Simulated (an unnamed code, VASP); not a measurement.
The cost of calculations on Sb2

The system is a sheet of composition Sb2. A run at the HSE06 level (2 atoms, 6×6×1 k mesh) finished in 41 s in the unnamed code, on 4 threads of an Arm Neoverse N1.

Cell: 2 atoms, edges of 4.014, 4.014 and 17.644 Å, angles of 90°, 90° and 120°. Single points, run with the unnamed code. Settings: no spin polarisation. Each one ran with 4 threads of an Arm Neoverse N1.

Method  Basis                         k mesh   Gap (eV)  Largest force (eV/Å)  Wall time  Notes
PBEsol  PAW (an earlier set), 420 eV  12×12×1  1.07      0.015                 5.1 s      also forces
r²SCAN  PAW (an earlier set), 500 eV  12×12×1  1.36      0.002                 14 s       also forces
HSE06   PAW (an earlier set), 420 eV  6×6×1    1.59      –                     41 s       also fields on a grid
PBE0    PAW (an earlier set), 420 eV  6×6×1    2.21      –                     41 s       also fields on a grid

No ratio to PBEsol is drawn for r²SCAN, HSE06 or PBE0, since the runs differ in settings.

The cell is the same as above. Single points with forces and stress, computed with VASP 6.6.1. Settings: no spin polarisation.

Method  Basis             k mesh   Gap (eV)  Largest force (eV/Å)
PBEsol  PAW (Sb), 400 eV  12×12×1  1.08      0.137
r²SCAN  PAW (Sb), 440 eV  12×12×1  1.37      0.112
PBE0    PAW (Sb), 400 eV  6×6×1    2.29      0.278

Another structure of this composition, at the start: 2 atoms, edges of 4.080, 4.080 and 15.650 Å, angles of 90°, 90° and 120°. Relaxations of the atoms and part of the cell, run with the unnamed code. Further output: fields on a grid. Settings: a 12×12×1 k mesh; no spin polarisation. Hardware for each run: 2 threads of an AMD EPYC 7R13 (Zen 3).

Method        Basis                         Gap (eV)  Wall time
PBE           PAW (an earlier set), 420 eV  1.31      24 s
r²SCAN+rVV10  PAW (an earlier set), 500 eV  1.51      1.8 min

No ratio is drawn from the two times, since the runs differ in settings.

The HSE06 run was launched with:
    dft run input.yaml --threads 4 --pin off --max-ram 12288MiB --backend cpu --events-out ev --progress --plain --runs-dir out

Times are wall-clock times, each measured once on a shared host, where other jobs can slow it. The times of the unnamed code are those of a development build of December 2026. Gaps are read on the k mesh, which can miss the band edges. The results hold for the settings shown, and need not be converged.
